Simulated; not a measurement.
In13As13H30 at 3 levels of theory: results, times and hardware

In13As13H30 has 56 atoms, and is taken here with a charge of +1 and with spin multiplicity 2. A run at the B3LYP-D4/def2-SVP level (904 basis functions) finished in 49 s, on one NVIDIA H100 GPU and 11 threads of an AMD EPYC 7R13 (Zen 3), building on an earlier run. Every run below took under five minutes.

Neighbour distances: In–As 2.60 to 2.72 Å, In–H 1.72 to 1.73 Å, As–H 1.51 to 1.52 Å. Single points, run with an electronic-structure code. Settings: def2-SVP (904 functions); unrestricted; no search from other starts; density fitting; core potential. Each one ran with one NVIDIA H100 GPU and 11 threads of an AMD EPYC 7R13 (Zen 3).

Method    Energy (hartree)  Wall time  Notes
PBE-D4    −31548.68210      20 s       started from an earlier run
B3LYP-D4  −31554.53694      49 s       started from an earlier run
PBE0-D4   −31549.57533      82 s

No ratio to PBE-D4 is drawn for B3LYP-D4 or PBE0-D4, because of different settings or a start from an earlier run.

The B3LYP-D4 run was launched with:
    dft run in.yaml --threads 11 --pin off --events-out ev --progress --plain --max-ram 174080MiB --backend cuda --devices 0, --max-vram 75GiB

Times are wall-clock times, each measured once on a shared host, where other jobs can slow it. The program was a development build of December 2026, and later builds may differ in speed. The results hold for the settings shown, and need not be converged.
